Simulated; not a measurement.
# GeNHS at 3 levels of theory: results, times and hardware

GeNHS (SMILES [NH]=[Ge]=[S]) has 4 atoms, and is taken here as neutral and with spin multiplicity 1. A run at the CCSD(T)/def2-TZVPP level (135 basis functions) needed 9.3 s, on 2 threads of an Arm Neoverse V1. Every run below took under ten seconds.

Neighbour distances: Ge–S 2.00 Å, Ge–N 1.69 Å, N–H 1.02 Å. Single points, computed with an electronic-structure code. Hardware for each run: 2 threads of an Arm Neoverse V1.
- PBE0 (def2-TZVPD, 146 functions; also forces): 3.6 s; energy −2530.09823 hartree, HOMO–LUMO gap 4.96 eV, dipole 1.67 D
- CCSD(T) (def2-TZVPP, 135 functions; 15 frozen orbitals): 9.3 s; energy −2528.58756 hartree, correlation energy −0.66091 hartree

No ratio is drawn from the two times, since the runs differ in settings.

Another geometry was used too. Neighbour distances: Ge–S 2.05 Å, Ge–N 1.67 Å, N–H 1.01 Å. Single point, computed with an electronic-structure code. Settings: def2-SVP (69 functions); no search from other starts. r²SCAN-D4 took 1.2 s on 2 threads of an Arm Neoverse V1. Result: energy −2530.03256 hartree.

The CCSD(T)/def2-TZVPP run was launched with `dft run input.yaml --threads 2 --pin off --max-ram 4350MiB --events-out events.jsonl --progress --plain --runs-dir runs`.

Times are wall-clock times, each measured once on a host shared with other jobs, which makes it rough. The program was a development build of December 2026, and later builds may differ in speed. Unless noted, its times include a search for a lower state from other starts. The results hold for the settings shown, and need not be converged.
